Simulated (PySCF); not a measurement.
# CHN2 at 4 levels of theory: results, times and hardware

CHN2 (SMILES [N]=C=N) has 4 atoms, and is taken here as neutral and with spin multiplicity 2. A run at the B3LYP-D3(BJ)/def2-TZVP level (99 basis functions) needed 3.7 s in PySCF, on 1 thread of an Arm Neoverse N1. Every run below took under ten seconds.

Neighbour distances: C–N 1.19 to 1.27 Å, N–H 1.03 Å. Single points, computed with PySCF 2.14.0 (with in-house routines). Settings: unrestricted; density fitting.

| Method | Basis | Energy (hartree) | Dipole (D) | Wall time | Hardware |
| --- | --- | --- | --- | --- | --- |
| LDA | def2-SVP (47 functions) | −146.77749 | 2.75 | 1.4 s | 1 thread, Arm Neoverse N1 |
| B3LYP-D3(BJ) | def2-TZVP (99 functions) | −148.19447 | 2.74 | 3.7 s | 1 thread, Arm Neoverse N1 |
| PBE0-D3(BJ) | aug-pcseg-1 (78 functions) | −147.93974 | 2.71 | 1.4 s | 1 thread, Arm Neoverse V1 |
| TPSSh-D3(BJ) | def2-TZVP (99 functions) | −148.19584 | 2.73 | 5.2 s | 1 thread, Arm Neoverse V1 |

No ratio to LDA/def2-SVP is drawn for B3LYP-D3(BJ)/def2-TZVP, PBE0-D3(BJ)/aug-pcseg-1 or TPSSh-D3(BJ)/def2-TZVP, since the runs differ in hardware or settings.

Each time is the wall time of a single run on a host shared with other jobs, which makes it rough. Results belong to these settings; their convergence is not shown here.
